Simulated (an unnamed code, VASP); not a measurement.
# Cd5F10 at 2 levels of theory: results, times and hardware

The system is a slab of composition Cd5F10. A relaxation of the atoms at the r²SCAN level (15 atoms, 8×6×1 k mesh) finished in 3.8 min in the unnamed code, on 4 threads of an Intel Xeon at 2.7 GHz.

Starting cell: 15 atoms, edges of 3.812, 5.391 and 21.625 Å, angles of 90°. Relaxation of the atoms, run with the unnamed code. Settings: plane waves to 500 eV with PAW (an earlier set); an 8×6×1 k mesh; no spin polarisation. r²SCAN took 3.8 min on 4 threads of an Intel Xeon at 2.7 GHz. Result: gap 3.58 eV.

Another structure of this composition, at the start: 15 atoms, edges of 3.756, 3.756 and 27.799 Å, angles of 90°, 90° and 120°. Relaxation of the atoms, run with VASP 6.6.1. Settings: plane waves to 520 eV with PAW (Cd, F); an 8×8×1 k mesh; no spin polarisation. LDA result: gap 3.08 eV.

The r²SCAN run was launched with `dft run input.yaml --threads 4 --pin off --max-ram 12288MiB --backend cpu --events-out ev --progress --plain --runs-dir out`.

Each time is the wall time of a single run on a shared host, where other jobs can slow it. The times of the unnamed code are those of a development build of December 2026. Gaps lie between the cell's highest filled and lowest empty level on the k mesh. Results belong to these settings; their convergence is not shown here.
